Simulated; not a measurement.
How long does CCSD(T) take for SiNH2O2?

SiNH2O2 (SMILES N#[O+].O=[SiH2]) has 6 atoms, and is taken here with a charge of +1 and with spin multiplicity 1. A run at the CCSD(T)/cc-pVTZ level (152 basis functions) finished in 41 s, on 1 thread of an Intel Xeon at 2.7 GHz. Every run below took under a minute.

Neighbour distances: Si–O 1.52 Å, N–O 1.06 Å, Si–H 1.49 Å. No bond of normal length joins NO and SiH2O, which come within 2.91 Å. Single points, run with an electronic-structure code. Hardware for each run: 1 thread of an Intel Xeon at 2.7 GHz.

Method    Basis                    Energy (hartree)  Correlation energy (hartree)  Wall time  Notes
RPBE      cc-pVTZ (152 functions)  −495.54139        –                             9.3 s
SVWN5     cc-pVTZ (152 functions)  −492.89212        –                             4.2 s
B3LYP-D4  6-31G* (68 functions)    −495.45127        –                             2.2 s
ωB97X     cc-pVTZ (152 functions)  −495.48143        –                             11 s
MP2       6-31G* (68 functions)    −494.42640        −0.60107                      1.0 s      8 frozen orbitals
RPA@PBE   cc-pVTZ (152 functions)  −495.10588        −1.25446                      17 s       8 frozen orbitals
CCSD(T)   cc-pVTZ (152 functions)  −494.75862        −0.80806                      41 s       8 frozen orbitals

No ratio to RPBE/cc-pVTZ is drawn for the higher levels, because of different settings or searches for a lower state.

The CCSD(T)/cc-pVTZ run was launched with:
    dft run job.yaml --threads 1 --pin off --max-ram 2610MiB --events-out events.jsonl --progress --plain --runs-dir runs

Each time is the wall time of a single run on a shared host, where other jobs can slow it. The times of the program are those of a development build of December 2026. Unless noted, its times include a search for a lower state from other starts. Results belong to these settings; their convergence is not shown here.
